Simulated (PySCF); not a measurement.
# What PBE and PBE0 cost for C3H10OSSi

C3H10OSSi (SMILES COC[SiH2]SC) has 16 atoms, and is taken here as neutral and with spin multiplicity 1. An NMR calculation at the PBE0/pcSseg-1 level (166 basis functions) took 26 s in PySCF, on 1 thread of an AMD EPYC 7R43 (Zen 3).

Neighbour distances include: Si–S 2.14 Å, C–S 1.82 Å, Si–C 1.90 Å, C–O 1.40 to 1.42 Å. NMR calculations, run with PySCF 2.14.0 (with in-house routines). Settings: pcSseg-1 (166 functions); density fitting. Hardware for each run: 1 thread of an AMD EPYC 7R43 (Zen 3).
- PBE (continuum solvent, benzene): 23 s; mean C shielding 133.6 ppm, mean H shielding 28.05 ppm, HOMO–LUMO gap 4.97 eV
- PBE0: 26 s; mean C shielding 140.1 ppm, mean H shielding 28.31 ppm, HOMO–LUMO gap 7.02 eV

No ratio is drawn from the two times, since the runs differ in settings.

Each time is the wall time of a single run on a host shared with other jobs, which makes it rough. Results belong to these settings; their convergence is not shown here.
